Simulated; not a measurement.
How long does r²SCAN take for LaSbTe?

The system is a crystal of composition LaSbTe. A relaxation of cell and atoms at the r²SCAN+rVV10 level (6 atoms, 6×6×4 k mesh) needed 4.1 min, on 2 threads of an Intel Xeon at 2.7 GHz.

Starting cell: 6 atoms, space group Pmmn, edges of 4.717, 4.849 and 9.000 Å, angles of 90°, 34.31 Å³ per atom. Relaxation of cell and atoms, run with an electronic-structure code. Settings: plane waves to 500 eV with PAW; a 6×6×4 k mesh; no spin polarisation. r²SCAN+rVV10 took 4.1 min on 2 threads of an Intel Xeon at 2.7 GHz. Result: relaxed volume 35.45 Å³/atom, no gap.

Starting cell: 6 atoms, edges of 4.802, 4.825 and 8.936 Å, angles of 89.9°, 89.7° and 88.3°, 34.49 Å³ per atom. Relaxation of cell and atoms, computed with an electronic-structure code. Further output: fields on a grid. Settings: plane waves to 420 eV with PAW; a 4×4×2 k mesh; no spin polarisation. PBEsol took 97 s on 2 threads of an Intel Xeon at 2.7 GHz. Result: relaxed volume 34.75 Å³/atom, no gap.

The r²SCAN+rVV10 run was launched with:
    dft run input.yaml --threads 2 --pin off --max-ram 2211MiB --backend cpu --events-out ev --progress --plain --runs-dir out

Times are wall-clock times, each measured once on a shared host, where other jobs can slow it. The program was a development build of December 2026, and later builds may differ in speed. Results belong to these settings; their convergence is not shown here.
